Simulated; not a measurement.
How long does PBE0 take for In3N3H12?

In3N3H12 has 18 atoms, and is taken here with a charge of −1 and with spin multiplicity 2. A run at the PBE0-D4/def2-SVP level (180 basis functions) finished in 17 s, on 4 threads of an Arm Neoverse V2. Every run below took under a minute.

Neighbour distances: In–N 2.25 Å, In–H 1.73 to 1.75 Å, N–H 1.03 Å. Single points, computed with an electronic-structure code. Settings: def2-SVP (180 functions); unrestricted; no search from other starts; core potential. Hardware for each run: 4 threads of an Arm Neoverse V2.

Method   Energy (hartree)  Wall time  Notes
LDA      −739.37563        3.0 s      started from an earlier run
PBE-D4   −741.55481        6.0 s      started from an earlier run
PBE0-D4  −741.56818        17 s

No ratio to PBE-D4 is drawn for PBE0-D4, since the runs differ in settings. The highest filled level lies above zero in at least one run, where the extra charge is then held only by the finite basis.

The PBE0-D4 run was launched with:
    dft run in.yaml --threads 4 --pin off --events-out ev --progress --plain --max-ram 4787MiB

Each time is the wall time of a single run on a host shared with other jobs, which makes it rough. The times of the program are those of a development build of December 2026. The results hold for the settings shown, and need not be converged.
